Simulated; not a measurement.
# In2H2Cl4 at 8 levels of theory: results, times and hardware

In2H2Cl4 has 8 atoms, and is taken here with a charge of +1 and with spin multiplicity 2. A run at the CCSD(T)/def2-TZVPP level (296 basis functions) took 43 s, on one NVIDIA H100 GPU and 2 threads of an AMD EPYC 7R13 (Zen 3).

Neighbour distances: In–Cl 2.31 to 2.53 Å, In–H 1.69 Å. Single points, run with an electronic-structure code. Settings: unrestricted; core potential. Each run used one NVIDIA H100 GPU and 2 threads of an AMD EPYC 7R13 (Zen 3).

| Method | Basis | Energy (hartree) | Correlation energy (hartree) | Wall time | Notes |
| --- | --- | --- | --- | --- | --- |
| PBE-D4 | def2-TZVPP (296 functions) | −2221.45374 | – | 6.5 s |  |
| r²SCAN-D4 | def2-TZVPP (296 functions) | −2222.22021 | – | 9.5 s |  |
| B3LYP-D4 | def2-TZVPP (296 functions) | −2222.38833 | – | 8.0 s |  |
| PBE0-D4 | def2-TZVPP (296 functions) | −2221.58116 | – | 7.0 s |  |
| ωB97M-V | def2-TZVPP (296 functions) | −2221.96267 | – | 16 s |  |
| B2PLYP | def2-TZVPP (296 functions) | −2221.21943 | – | 9.0 s | 28 frozen orbitals |
| MP2 | def2-QZVPP (504 functions) | −2219.30189 | −1.74048 | 22 s | 28 frozen orbitals |
| CCSD(T) | def2-TZVPP (296 functions) | −2218.90759 | −1.40202 | 43 s | 28 frozen orbitals |

No ratio to PBE-D4/def2-TZVPP is drawn for the higher levels, because of different settings or searches for a lower state.

The CCSD(T)/def2-TZVPP run was launched with `dft run in.yaml --threads 2 --pin off --events-out ev --progress --plain --max-ram 20480MiB --backend cuda --devices 0, --max-vram 18GiB`.

Each time is the wall time of a single run on a host shared with other jobs, which makes it rough. Other jobs may have used the GPU too. The times of the program are those of a development build of December 2026. Unless noted, its times include a search for a lower state from other starts. Results belong to these settings; their convergence is not shown here.
